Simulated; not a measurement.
Timings for Li3BiP2O8: PBE and r²SCAN

The system is a crystal of composition Li3BiP2O8. A run at the r²SCAN level (14 atoms, 4×4×3 k mesh) took 25 s, on 1 thread of an Arm Neoverse V2. Every run below took under five minutes.

Cell: 14 atoms, space group C2/m, edges of 5.207, 5.207 and 6.381 Å, angles of 91.8°, 91.8° and 66.9°, 11.36 Å³ per atom. Single points with forces, stress, populations and field gradients, run with an electronic-structure code. Settings: a 4×4×3 k mesh. Hardware for each run: 1 thread of an Arm Neoverse V2.

Method   Basis                           Gap (eV)  Pressure (GPa)  Largest force (eV/Å)  Wall time  Notes
PBE+SOC  fully relativistic PAW, 420 eV  2.96      0.4             0.045                 97 s       noncollinear spin
r²SCAN   PAW, 500 eV                     4.23      −4.7            0.648                 25 s       no spin polarisation

No ratio is drawn from the two times, since the runs differ in settings.

The r²SCAN run was launched with:
    dft run input.yaml --threads 1 --pin off --max-ram 2560MiB --backend cpu --events-out ev --progress --plain --runs-dir out

Each time is the wall time of a single run on a host shared with other jobs, which makes it rough. The program was a development build of December 2026, and later builds may differ in speed. With spin, its times can include a search for a lower state. Gaps are read on the k mesh, which can miss the band edges. Results belong to these settings; their convergence is not shown here.
